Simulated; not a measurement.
# Timings for C2H7BOSi: r²SCAN, CCSD(T) and more

C2H7BOSi (SMILES B1CC[SiH2]O1) has 12 atoms, and is taken here as neutral and with spin multiplicity 1. A run at the CCSD(T)/def2-SVP level (109 basis functions) needed 9.3 s, on 2 threads of an Intel Xeon at 2.7 GHz. Every run below took under a minute.

Neighbour distances include: Si–O 1.73 Å, Si–C 1.90 Å, B–O 1.37 Å, C–C 1.56 Å. Single points, run with an electronic-structure code. Hardware for each run: 2 threads of an Intel Xeon at 2.7 GHz.

| Method | Basis | Energy (hartree) | Correlation energy (hartree) | HOMO–LUMO gap (eV) | Dipole (D) | Wall time | Notes |
| --- | --- | --- | --- | --- | --- | --- | --- |
| PBE0 | def2-TZVPD (257 functions) | −469.81733 | – | 8.10 | 1.96 | 9.9 s | also forces |
| MP2 | def2-TZVPP (264 functions) | −469.25972 | −0.79442 | – | – | 7.2 s | 9 frozen orbitals |
| CCSD(T) | def2-SVP (109 functions) | −468.86929 | −0.71482 | – | – | 9.3 s | 9 frozen orbitals |

No ratio to PBE0/def2-TZVPD is drawn for MP2/def2-TZVPP or CCSD(T)/def2-SVP, since the runs differ in settings.

Another geometry was used too. Neighbour distances include: Si–O 1.65 Å, Si–C 1.91 Å, B–O 1.34 Å, C–C 1.55 Å. Single point, computed with an electronic-structure code. Settings: def2-SVP (109 functions); no search from other starts. r²SCAN-D4 took 2.4 s on 2 threads of an Intel Xeon at 2.7 GHz. Result: energy −469.71130 hartree.

The CCSD(T)/def2-SVP run was launched with `dft run input.yaml --threads 2 --pin off --max-ram 4350MiB --events-out events.jsonl --progress --plain --runs-dir runs`.

Each time is the wall time of a single run on a host shared with other jobs, which makes it rough. The program was a development build of December 2026, and later builds may differ in speed. Unless noted, its times include a search for a lower state from other starts. Results belong to these settings; their convergence is not shown here.
